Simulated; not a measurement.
# Timings for CaPdO3: PBE and r²SCAN

The system is a crystal of composition CaPdO3. A run at the r²SCAN level (5 atoms, 10×10×10 k mesh) took 14 s, on 1 thread of an Arm Neoverse V1. Every run below took under a minute.

Cell: 5 atoms, space group Pm-3m, edges of 3.963 Å, angles of 90°, 12.45 Å³ per atom. Single points with forces and stress, run with an electronic-structure code. Settings: a 10×10×10 k mesh; no spin polarisation. Each one ran with 1 thread of an Arm Neoverse V1.

| Method | Basis | Gap (eV) | Pressure (GPa) | Wall time |
| --- | --- | --- | --- | --- |
| PBE | PAW, 420 eV | none | −0.3 | 6.3 s |
| r²SCAN | PAW, 500 eV | none | −5.9 | 14 s |

No cost ratio is given, since the runs differ in settings.

The r²SCAN run was launched with `dft run input.yaml --threads 1 --pin off --max-ram 2560MiB --backend cpu --events-out ev --progress --plain --runs-dir out`.

Each time is the wall time of a single run on a shared host, where other jobs can slow it. The times of the program are those of a development build of December 2026. The results hold for the settings shown, and need not be converged.
